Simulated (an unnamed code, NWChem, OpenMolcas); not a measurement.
# Timings for GaSiH3F2: PBE, CCSD(T) and more

GaSiH3F2 (SMILES [F][Ga]([F])[SiH3]) has 7 atoms, and is taken here as neutral and with spin multiplicity 1.

Neighbour distances: Ga–Si 2.39 Å, Ga–F 1.75 Å, Si–H 1.48 Å. Single points, computed with OpenMolcas 26.06. Settings: 6-31G* (84 functions). Hardware for each run: 1 thread of an AMD EPYC 7R43 (Zen 3).

| Method | Energy (hartree) | Correlation energy (hartree) | HOMO–LUMO gap (eV) | Dipole (D) | Wall time | Notes |
| --- | --- | --- | --- | --- | --- | --- |
| BLYP | −2415.65619 | – | 5.28 | 3.32 | 30 s | also forces |
| PBE | −2414.97797 | – | 5.33 | 3.28 | 31 s | also forces |
| M06-L | −2415.54339 | – | 5.83 | 3.36 | 32 s | also forces |
| r²SCAN | −2415.49109 | – | 5.84 | 3.40 | 33 s | also forces |
| HF | −2412.58975 | – | 13.03 | 3.66 | 13 s | also forces |
| B3LYP | −2415.68466 | – | 6.95 | 3.49 | 29 s | also forces |
| M06-2X | −2415.50851 | – | 9.04 | 3.45 | 32 s | also forces |
| PBE0 | −2415.04877 | – | 7.42 | 3.47 | 26 s | also forces |
| B2PLYP | −2414.96775 | – | – | – | 17 s | 16 frozen orbitals |
| MP2 | −2413.25395 | −0.66420 | – | – | 8.7 s | 16 frozen orbitals |
| CCSD(T) | −2413.27388 | −0.68413 | – | – | 57 s | 16 frozen orbitals |

At the same numerical settings on the same kind of machine, r²SCAN took about 1.1 times as long as PBE, and PBE0 about 0.83 times. A ratio under one can come from fewer iterations or a quieter host. No ratio to PBE is drawn for B2PLYP, MP2 or CCSD(T), since the runs differ in settings. MP2 gives 97 % of the correlation energy of CCSD(T).

The geometry is the same as above. Single points, computed with NWChem 7.3.0. Settings: 6-31G* (84 functions). Each run used 1 thread of an Intel Xeon Platinum 8488C (Sapphire Rapids).

| Method | Energy (hartree) | Correlation energy (hartree) | HOMO–LUMO gap (eV) | Dipole (D) | Notes |
| --- | --- | --- | --- | --- | --- |
| PBE | −2414.97797 | – | 5.33 | 3.28 | also forces |
| HF | −2412.58975 | – | 13.03 | 3.66 | also forces |
| B3LYP | −2415.68466 | – | – | 3.49 | also forces |
| MP2 | −2413.25395 | −0.66420 | – | – | 16 frozen orbitals; also forces |
| CCSD(T) | −2413.27388 | −0.68413 | – | – | 16 frozen orbitals |

MP2 gives 97 % of the correlation energy of CCSD(T).

Another geometry was used too. Neighbour distances: Ga–Si 2.40 Å, Ga–F 1.76 Å, Si–H 1.49 Å. Single points, computed with the unnamed code. Settings: def2-SVP (93 functions). Hardware for each run: 1 thread of an Arm Neoverse V1.

| Method | Energy (hartree) | Correlation energy (hartree) | Notes |
| --- | --- | --- | --- |
| PBE | −2414.78813 | – |  |
| r²SCAN | −2415.30731 | – |  |
| HF | −2412.39310 | – |  |
| ωB97M-V | −2415.23980 | – |  |
| MP2 | −2413.07627 | −0.68318 | 16 frozen orbitals |
| CCSD(T) | −2413.10853 | −0.71544 | 16 frozen orbitals |

MP2 gives 95 % of the correlation energy of CCSD(T).

The CCSD(T)/def2-SVP run was launched with `dft run in.yaml --threads 1 --pin off --max-ram 3480MiB --events-out events.jsonl --progress --plain --runs-dir runs`.

Times are wall-clock times, each measured once on a shared host, where other jobs can slow it. The unnamed code was a development build of December 2026. The results hold for the settings shown, and need not be converged.
